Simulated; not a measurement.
# Timings for CH5BFLiSi: HF and r²SCAN

CH5BFLiSi has 10 atoms, and is taken here as neutral and with spin multiplicity 1. A run at the r²SCAN-D4/def2-SVP level (94 basis functions) took 2.9 s, on 2 threads of an Intel Xeon at 2.5 GHz (Skylake/Cascade Lake). Every run below took under ten seconds.

Neighbour distances include: Si–F 1.78 Å, Si–C 1.82 Å, Li–Si 2.96 Å, Li–F 1.72 Å. Single points, computed with an electronic-structure code. Hardware for each run: 2 threads of an Intel Xeon at 2.5 GHz (Skylake/Cascade Lake).

| Method | Basis | Energy (hartree) | Wall time | Notes |
| --- | --- | --- | --- | --- |
| r²SCAN-D4 | def2-SVP (94 functions) | −462.54429 | 2.9 s | no search from other starts |
| HF | STO-3G (34 functions) | −455.68439 | 0.37 s |  |

No ratio is drawn from the two times, since the runs differ in settings.

The r²SCAN-D4/def2-SVP run was launched with `dft run input.yaml --threads 2 --pin off --max-ram 4350MiB --events-out events.jsonl --progress --plain --runs-dir runs`.

Times are wall-clock times, each measured once on a shared host, where other jobs can slow it. The times of the program are those of a development build of December 2026. Unless noted, its times include a search for a lower state from other starts. Results belong to these settings; their convergence is not shown here.
